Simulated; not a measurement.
# What PBE and CCSD(T) cost for Ga2Te2

Ga2Te2 has 4 atoms, and is taken here as neutral and with spin multiplicity 1. A run at the CCSD(T)/def2-SVP level (116 basis functions) finished in 6.5 s, on 4 threads of an Intel Xeon 6975P-C (Granite Rapids), building on an earlier run.

Neighbour distances: Te–Te 2.81 Å, Ga–Te 2.87 Å. Single points, run with an electronic-structure code. Settings: no search from other starts; core potential; started from an earlier run. Each run used 4 threads of an Intel Xeon 6975P-C (Granite Rapids).

| Method | Basis | Energy (hartree) | Correlation energy (hartree) | HOMO–LUMO gap (eV) | Wall time | Notes |
| --- | --- | --- | --- | --- | --- | --- |
| PBE-D4 | def2-TZVP (196 functions) | −4385.31884 | – | 2.24 | 1.1 s |  |
| r²SCAN-D4 | def2-TZVP (196 functions) | −4386.07766 | – | 2.53 | 2.2 s |  |
| CAM-B3LYP-D4 | def2-TZVP (196 functions) | −4386.11403 | – | 5.89 | 2.8 s |  |
| PBE0-D4 | def2-TZVP (196 functions) | −4385.41859 | – | 3.85 | 2.9 s |  |
| MP2 | def2-TZVP (196 functions) | −4381.95940 | −1.33452 | – | 3.0 s | 26 frozen orbitals |
| RPA@PBE | def2-TZVP (196 functions) | −4382.31050 | −1.76260 | – | 3.5 s | 26 frozen orbitals |
| CCSD(T) | def2-SVP (116 functions) | −4380.75923 | −0.65336 | – | 6.5 s | 26 frozen orbitals |

No ratio to PBE-D4/def2-TZVP is drawn for the higher levels, because of different settings or a start from an earlier run.

The CCSD(T)/def2-SVP run was launched with `dft run in.yaml --threads 4 --pin off --events-out ev --progress --plain --max-ram 4787MiB`.

Times are wall-clock times, each measured once on a host shared with other jobs, which makes it rough. The program was a development build of December 2026, and later builds may differ in speed. Results belong to these settings; their convergence is not shown here.
